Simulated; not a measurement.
# C2H4Ge: results and run times by method

C2H4Ge has 7 atoms, and is taken here with a charge of +1 and with spin multiplicity 2. A run at the CCSD(T)/def2-TZVPP level (166 basis functions) finished in 85 s, on 2 threads of an Intel Xeon 6975P-C (Granite Rapids). Every run below took under five minutes.

Neighbour distances: Ge–C 1.91 Å, C–C 1.32 Å, Ge–H 1.53 Å, C–H 1.08 Å. Single points, computed with an electronic-structure code. Settings: unrestricted. Hardware for each run: 2 threads of an Intel Xeon 6975P-C (Granite Rapids).

| Method | Basis | Energy (hartree) | Correlation energy (hartree) | Wall time | Notes |
| --- | --- | --- | --- | --- | --- |
| PBE-D4 | def2-TZVPP (166 functions) | −2154.79575 | – | 3.4 s |  |
| r²SCAN-D4 | def2-TZVPP (166 functions) | −2155.15655 | – | 8.5 s |  |
| B3LYP-D4 | def2-TZVPP (166 functions) | −2155.26765 | – | 7.5 s |  |
| PBE0-D4 | def2-TZVPP (166 functions) | −2154.85619 | – | 7.5 s |  |
| ωB97M-V | def2-TZVPP (166 functions) | −2155.05522 | – | 29 s |  |
| B2PLYP | def2-TZVPP (166 functions) | −2154.77208 | – | 21 s | 11 frozen orbitals |
| MP2 | def2-QZVPP (323 functions) | −2153.92071 | −0.82068 | 1.7 min | 11 frozen orbitals |
| CCSD(T) | def2-TZVPP (166 functions) | −2153.64010 | −0.58596 | 85 s | 11 frozen orbitals |

No ratio to PBE-D4/def2-TZVPP is drawn for the higher levels, because of different settings or searches for a lower state.

The CCSD(T)/def2-TZVPP run was launched with `dft run in.yaml --threads 2 --pin off --events-out ev --progress --plain --max-ram 4352MiB`.

Each time is the wall time of a single run on a host shared with other jobs, which makes it rough. The times of the program are those of a development build of December 2026. Unless noted, its times include a search for a lower state from other starts. Results belong to these settings; their convergence is not shown here.
